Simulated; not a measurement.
# What PBEsol and HSE06 cost for Ga31SnSb32

The system is a supercell of composition Ga31SnSb32 with a charge of +1 per cell. A run at the HSE06 level (64 atoms, 1×1×1 shifted k mesh) took 84 s, on one NVIDIA GB300 GPU and 8 threads of an Arm Neoverse V2. Every run below took under five minutes.

Cell: 64 atoms, edges of 12.227 Å, angles of 90°, 28.56 Å³ per atom. Single point with forces, populations and analysis of states, computed with an electronic-structure code. Settings: plane waves to 420 eV with PAW; a 1×1×1 shifted k mesh; no spin polarisation; symmetry off. HSE06 took 84 s on one NVIDIA GB300 GPU and 8 threads of an Arm Neoverse V2. Result: largest force 0.108 eV/Å.

At one k point in this cell, the results of HSE06 may be off.

Starting cell: 64 atoms, edges of 12.227 Å, angles of 90°, 28.56 Å³ per atom. Its atoms' positions may differ from those above. Relaxation of the atoms, run with an electronic-structure code. Further output: populations. Settings: plane waves to 420 eV with PAW; a 1×1×1 shifted k mesh; no spin polarisation; symmetry off. PBEsol took 11 s on one NVIDIA GB300 GPU and 8 threads of an Arm Neoverse V2. Result: gap 0.68 eV.

The HSE06 run was launched with `dft run in.yaml --threads 8 --pin off --max-ram 118750MiB --runs-dir r --events-out ev --progress --plain --backend cuda --devices 0,`.

Times are wall-clock times, each measured once on a host shared with other jobs, which makes it rough. Other jobs may have used the GPU too. The times of the program are those of a development build of December 2026. Gaps lie between the cell's highest filled and lowest empty level on the k mesh. The results hold for the settings shown, and need not be converged.
